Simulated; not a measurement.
MnF3 at 11 levels of theory: results, times and hardware

MnF3 has 4 atoms, and is taken here as neutral and with spin multiplicity 1. A run at the CCSD(T)/def2-TZVPP level (157 basis functions) took 47 s, on 2 threads of an Intel Xeon 6975P-C (Granite Rapids), building on an earlier run. Every run below took under a minute.

Neighbour distances: Mn–F 1.70 to 1.71 Å. Single points, run with an electronic-structure code. Settings: no search from other starts; started from an earlier run. Each one ran with 2 threads of an Intel Xeon 6975P-C (Granite Rapids).

Method     Basis                       Energy (hartree)  Correlation energy (hartree)  HOMO–LUMO gap (eV)  Wall time  Notes
PBE-D4     def2-TZVP (138 functions)   −1450.18724       –                             –                   2.4 s
revPBE-D4  def2-TZVP (138 functions)   −1450.49684       –                             –                   1.6 s
B97M-V     def2-TZVP (138 functions)   −1450.30856       –                             1.50                13 s
r²SCAN-D4  def2-TZVP (138 functions)   −1450.53895       –                             0.78                5.5 s
HF         def2-TZVP (138 functions)   −1448.17086       –                             16.07               2.4 s
B3LYP-D4   def2-TZVP (138 functions)   −1450.70787       –                             3.41                4.5 s
HSE06-D4   def2-TZVP (138 functions)   −1450.13896       –                             3.29                5.5 s
PBE0-D4    def2-TZVP (138 functions)   −1450.15784       –                             4.10                6.0 s
B2PLYP     def2-TZVP (138 functions)   −1450.31074       –                             –                   3.3 s      8 frozen orbitals
MP2        def2-TZVP (138 functions)   −1449.36235       −1.19148                      –                   7.0 s      8 frozen orbitals
CCSD(T)    def2-TZVPP (157 functions)  −1449.52799       −1.34784                      –                   47 s       8 frozen orbitals

No ratio to PBE-D4/def2-TZVP is drawn for the higher levels, because of different settings or a start from an earlier run.

The CCSD(T)/def2-TZVPP run was launched with:
    dft run in.yaml --threads 2 --pin off --events-out ev --progress --plain --max-ram 4352MiB

Each time is the wall time of a single run on a shared host, where other jobs can slow it. The times of the program are those of a development build of December 2026. The results hold for the settings shown, and need not be converged.
